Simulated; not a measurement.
The cost of calculations on Sn7Si

The system is a crystal of composition Sn7Si. A run at the r²SCAN level (8 atoms, 6×6×6 k mesh) finished in 52 s, on 1 thread of an Intel Xeon Platinum 8259CL (Cascade Lake). Every run below took under five minutes.

Cell: 8 atoms, space group P6/mmm, edges of 6.420, 6.420 and 6.037 Å, angles of 90°, 90° and 120°, 26.93 Å³ per atom. Single points with forces and stress, computed with an electronic-structure code. Settings: a 6×6×6 k mesh; no spin polarisation. Each one ran with 1 thread of an Intel Xeon Platinum 8259CL (Cascade Lake).

Method  Basis        Gap (eV)  Pressure (GPa)  Wall time  Notes
PBE     PAW, 420 eV  none      0.0             2.9 min    also bands on a path, DOS, Bader charges, populations and fields on a grid
r²SCAN  PAW, 500 eV  none      −1.5            52 s

No cost ratio is given, since the runs differ in settings.

The r²SCAN run was launched with:
    dft run input.yaml --threads 1 --pin off --max-ram 2560MiB --backend cpu --events-out ev --progress --plain --runs-dir out

Each time is the wall time of a single run on a shared host, where other jobs can slow it. The program was a development build of December 2026, and later builds may differ in speed. Results belong to these settings; their convergence is not shown here.
